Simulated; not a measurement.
LiMo24S48: results and run times by method

The system is a supercell of composition LiMo24S48 with a charge of +1 per cell. A run at the HSE06 level (73 atoms, 1×1×1 shifted k mesh) took 18 s, on one NVIDIA H100 GPU and 4 threads of an AMD EPYC 7R13 (Zen 3), building on an earlier run.

Cell: 73 atoms, edges of 10.816, 10.816 and 12.083 Å, angles of 90°, 90° and 120°, 16.77 Å³ per atom. Single points with forces, run with an electronic-structure code. Settings: a 1×1×1 shifted k mesh; no spin polarisation. Hardware for each run: one NVIDIA H100 GPU and 4 threads of an AMD EPYC 7R13 (Zen 3).

Method  Basis                         Gap (eV)  Largest force (eV/Å)  Wall time  Notes
PBE     PAW (an earlier set), 420 eV  1.72      0.005                 3.0 s      started from an earlier run
r²SCAN  PAW (an earlier set), 500 eV  1.85      0.211                 3.4 s
HSE06   PAW (an earlier set), 420 eV  2.34      0.557                 18 s       started from an earlier run; also populations and analysis of states

No ratio to PBE is drawn for r²SCAN or HSE06, since the runs differ in settings. The gap is 0.62 eV wider with HSE06 than with PBE.

Each time is the wall time of a single run on a shared host, where other jobs can slow it. Other jobs may have used the GPU too. The program was a development build of December 2026, and later builds may differ in speed. Gaps lie between the cell's highest filled and lowest empty level on the k mesh. The results hold for the settings shown, and need not be converged.
